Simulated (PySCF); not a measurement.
# C8H12P at 2 levels of theory: results, times and hardware

C8H12P (SMILES CCc1c[p-]c(C)c1C) has 21 atoms, and is taken here with a charge of −1 and with spin multiplicity 1. An NMR calculation at the PBE0/pcSseg-1 level (220 basis functions) took 67 s in PySCF, on 1 thread of an Arm Neoverse V1.

Neighbour distances: C–P 1.76 to 1.77 Å, C–C 1.40 to 1.53 Å, C–H 1.10 to 1.11 Å. NMR calculations, computed with PySCF 2.14.0 (with in-house routines). Settings: pcSseg-1 (220 functions); density fitting. Each one ran with 1 thread of an Arm Neoverse V1.

| Method | Mean C shielding (ppm) | Mean H shielding (ppm) | HOMO–LUMO gap (eV) | Wall time | Notes |
| --- | --- | --- | --- | --- | --- |
| PBE | 104.8 | 28.95 | 3.41 | 71 s |  |
| PBE0 | 107.3 | 28.94 | 5.71 | 67 s | continuum solvent, chloroform; also field gradients |

No cost ratio is given, since the runs differ in settings.

Times are wall-clock times, each measured once on a host shared with other jobs, which makes it rough. The results hold for the settings shown, and need not be converged.
